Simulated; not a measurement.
# How long does r²SCAN take for BaS?

The system is a crystal of composition BaS. A relaxation of cell and atoms at the r²SCAN+rVV10 level (4 atoms, 6×6×4 k mesh) needed 19 s, on 2 threads of an AMD EPYC 9R45 (Zen 5). Every run below took under five minutes.

Starting cell: 4 atoms, space group P6_3/mmc, edges of 5.307, 5.307 and 6.289 Å, angles of 90°, 90° and 120°, 38.35 Å³ per atom. Relaxation of cell and atoms, run with an electronic-structure code. Settings: plane waves to 500 eV with PAW; a 6×6×4 k mesh; no spin polarisation. r²SCAN+rVV10 took 19 s on 2 threads of an AMD EPYC 9R45 (Zen 5). Result: relaxed volume 39.47 Å³/atom, gap 2.83 eV.

Starting cell: 8 atoms, space group P6_3mc, edges of 4.977, 4.977 and 16.256 Å, angles of 90°, 90° and 120°, 43.59 Å³ per atom. Relaxation of cell and atoms, run with an electronic-structure code. Further output: fields on a grid. Settings: plane waves to 420 eV with PAW; a 6×6×2 k mesh; no spin polarisation. PBEsol took 62 s on 4 threads of an Arm Neoverse V1. Result: relaxed volume 37.27 Å³/atom, gap 2.63 eV.

The r²SCAN+rVV10 run was launched with `dft run input.yaml --threads 2 --pin off --max-ram 2211MiB --backend cpu --events-out ev --progress --plain --runs-dir out`.

Times are wall-clock times, each measured once on a shared host, where other jobs can slow it. The program was a development build of December 2026, and later builds may differ in speed. Gaps are read on the k mesh, which can miss the band edges. Results belong to these settings; their convergence is not shown here.
